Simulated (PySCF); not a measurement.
# What BLYP and B3LYP cost for GdH4O4

GdH4O4 has 9 atoms, and is taken here with a charge of −1 and with spin multiplicity 1. A run at the B3LYP level (109 basis functions) took 6.0 s in PySCF, on 2 threads of an Intel Xeon 6975P-C (Granite Rapids), building on an earlier run. Every run below took under a minute.

Neighbour distances: Gd–O 2.15 to 2.16 Å, O–H 0.97 Å. Single points with forces, computed with PySCF 2.14.0. Settings: Gd lcecp-1-SVP with ECP53, O def2-SVP, H def2-SVP (109 functions); density fitting; 7 f electrons in the core, outside the multiplicity; started from an earlier run. Each one ran with 2 threads of an Intel Xeon 6975P-C (Granite Rapids).

| Method | Energy (hartree) | HOMO–LUMO gap (eV) | Wall time |
| --- | --- | --- | --- |
| BLYP | −339.16124 | 4.00 | 7.1 s |
| M06-L | −339.19737 | 5.50 | 11 s |
| HF | −337.24906 | 12.56 | 2.3 s |
| B3LYP | −339.25889 | 5.84 | 6.0 s |

No ratio to BLYP is drawn for M06-L or B3LYP, because of a start from an earlier run.

The B3LYP run was launched with `OMP_NUM_THREADS=2 python run.py`.

Times are wall-clock times, each measured once on a host shared with other jobs, which makes it rough. Results belong to these settings; their convergence is not shown here.
